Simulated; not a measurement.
# Timings for CrP3H9Cl3: PBE, RPA@PBE and more

CrP3H9Cl3 has 16 atoms, and is taken here as neutral and with spin multiplicity 4, which need not be its ground state. A run at the RPA@PBE/def2-TZVP level (321 basis functions) finished in 30 s, on 4 threads of an Arm Neoverse V1, building on an earlier run. Every run below took under a minute.

Neighbour distances: Cr–Cl 2.30 Å, Cr–P 2.41 Å, P–H 1.42 to 1.44 Å. Single points, run with an electronic-structure code. Settings: unrestricted; no search from other starts; started from an earlier run. Hardware for each run: 4 threads of an Arm Neoverse V1.

| Method | Basis | Energy (hartree) | Correlation energy (hartree) | Dipole (D) | Wall time | Notes |
| --- | --- | --- | --- | --- | --- | --- |
| PBE-D4 | def2-TZVP (321 functions) | −3453.54003 | – | 7.77 | 16 s | also forces |
| r²SCAN-D4 | def2-TZVP (321 functions) | −3454.61727 | – | 8.32 | 36 s | also forces |
| HF | STO-3G (81 functions) | −3412.39618 | – | – | 1.8 s |  |
| B3LYP-D4 | def2-TZVP (321 functions) | −3454.95679 | – | – | 40 s |  |
| HSE06-D4 | def2-TZVP (321 functions) | −3453.69171 | – | – | 43 s |  |
| PBE0-D4 | def2-TZVP (321 functions) | −3453.74570 | – | – | 45 s |  |
| MP2 | def2-TZVP (321 functions) | −3450.93406 | −1.46843 | – | 30 s | 35 frozen orbitals |
| RPA@PBE | def2-TZVP (321 functions) | −3451.81439 | −2.56325 | – | 30 s | 35 frozen orbitals |

No ratio to PBE-D4/def2-TZVP is drawn for the higher levels, because of different settings or a start from an earlier run.

The RPA@PBE/def2-TZVP run was launched with `dft run in.yaml --threads 4 --pin off --events-out ev --progress --plain --max-ram 9574MiB`.

Each time is the wall time of a single run on a host shared with other jobs, which makes it rough. The program was a development build of December 2026, and later builds may differ in speed. The results hold for the settings shown, and need not be converged.
